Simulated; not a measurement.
C18H18N2S3 at 2 levels of theory: results, times and hardware

C18H18N2S3 (SMILES Cc1cc(-c2sc(-c3sc(N(C)C)cc3C)cc2C)sc1C#N) has 41 atoms, and is taken here as neutral and with spin multiplicity 3, which need not be its ground state. A run at the PBE0-D4/def2-TZVP level (839 basis functions) needed 20 s, on one NVIDIA H100 GPU and 2 threads of an AMD EPYC 7R13 (Zen 3). Every run below took under a minute.

Neighbour distances: C–S 1.75 to 1.76 Å, C–N 1.17 to 1.45 Å, C–C 1.39 to 1.50 Å, C–H 1.09 to 1.11 Å. Single points, computed with an electronic-structure code. Settings: def2-TZVP (839 functions); unrestricted; no search from other starts; density fitting. Each run used one NVIDIA H100 GPU and 2 threads of an AMD EPYC 7R13 (Zen 3).

Method   Energy (hartree)  Wall time  Notes
PBE-D4   −1999.61540       16 s       started from an earlier run
PBE0-D4  −1999.75520       20 s

No cost ratio is given, since the runs differ in settings.

The PBE0-D4 run was launched with:
    dft run in.yaml --threads 2 --pin off --events-out ev --progress --plain --max-ram 32768MiB --backend cuda --devices 0, --max-vram 18GiB

Times are wall-clock times, each measured once on a shared host, where other jobs can slow it. Other jobs may have used the GPU too. The program was a development build of December 2026, and later builds may differ in speed. The results hold for the settings shown, and need not be converged.
